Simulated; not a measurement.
# Timings for ZrTi3O8: PBE and r²SCAN

The system is a crystal of composition ZrTi3O8. A run at the r²SCAN level (12 atoms, 6×6×6 k mesh) needed 3.2 min, on 4 threads of an Arm Neoverse V1. Every run below took under five minutes.

Cell: 12 atoms, space group Cm, edges of 4.721, 4.721 and 6.134 Å, angles of 90.2°, 90.2° and 88.5°, 11.39 Å³ per atom. Single points, computed with an electronic-structure code. Settings: a 6×6×6 k mesh; no spin polarisation. Each one ran with 4 threads of an Arm Neoverse V1.

| Method | Basis | Gap (eV) | Pressure (GPa) | Largest force (eV/Å) | Wall time | Notes |
| --- | --- | --- | --- | --- | --- | --- |
| PBE | PAW, 420 eV | 2.22 | – | – | 18 s | started from an earlier run; also analysis of states |
| r²SCAN | PAW, 500 eV | 2.58 | −4.6 | 0.129 | 3.2 min | also forces, stress, bands on a path, DOS and populations |

No ratio is drawn from the two times, since the runs differ in settings.

The r²SCAN run was launched with `dft run input.yaml --threads 4 --pin off --max-ram 8192MiB --backend cpu --events-out ev --progress --plain --runs-dir out`.

Times are wall-clock times, each measured once on a shared host, where other jobs can slow it. The program was a development build of December 2026, and later builds may differ in speed. Gaps are read on the k mesh, which can miss the band edges. The results hold for the settings shown, and need not be converged.
